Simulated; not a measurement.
The cost of calculations on C2H7GeN

C2H7GeN (SMILES C[C](=N)[GeH3]) has 11 atoms, and is taken here as neutral and with spin multiplicity 1. A run at the CCSD(T)/def2-TZVPP level (239 basis functions) needed 2.4 min, on 4 threads of an Arm Neoverse V1. Every run below took under five minutes.

Neighbour distances include: Ge–C 1.98 Å, C–N 1.27 Å, C–C 1.50 Å, Ge–H 1.54 Å. Single points, run with an electronic-structure code. Each one ran with 4 threads of an Arm Neoverse V1.

Method     Basis                       Energy (hartree)  Correlation energy (hartree)  HOMO–LUMO gap (eV)  Dipole (D)  Wall time  Notes
PBE-D4     def2-TZVPP (239 functions)  −2211.71303       –                             4.16                1.42        2.2 s      also forces
r²SCAN-D4  def2-TZVPP (239 functions)  −2212.11215       –                             4.61                1.50        4.6 s      also forces
PBE0-D4    def2-TZVPP (239 functions)  −2211.78040       –                             6.59                –           2.6 s
ωB97M-V    def2-TZVPP (239 functions)  −2212.01275       –                             11.05               1.65        11 s       also forces
ωB97X-V    def2-TZVPP (239 functions)  −2211.97022       –                             11.26               –           7.0 s
B2PLYP     def2-TZVPP (239 functions)  −2211.71216       –                             –                   –           4.8 s      12 frozen orbitals
MP2        def2-QZVPP (470 functions)  −2210.80130       −1.10380                      –                   –           23 s       12 frozen orbitals
CCSD(T)    def2-TZVPP (239 functions)  −2210.52305       −0.87397                      –                   –           2.4 min    12 frozen orbitals

With matching settings and hardware, r²SCAN-D4/def2-TZVPP took about 2.1 times as long as PBE-D4/def2-TZVPP, and ωB97M-V/def2-TZVPP about 4.8 times. No ratio to PBE-D4/def2-TZVPP is drawn for the other higher levels, since the runs differ in settings.

The CCSD(T)/def2-TZVPP run was launched with:
    dft run in.yaml --threads 4 --pin off --events-out ev --progress --plain --max-ram 10444MiB

Each time is the wall time of a single run on a shared host, where other jobs can slow it. The program was a development build of December 2026, and later builds may differ in speed. Unless noted, its times include a search for a lower state from other starts. Results belong to these settings; their convergence is not shown here.
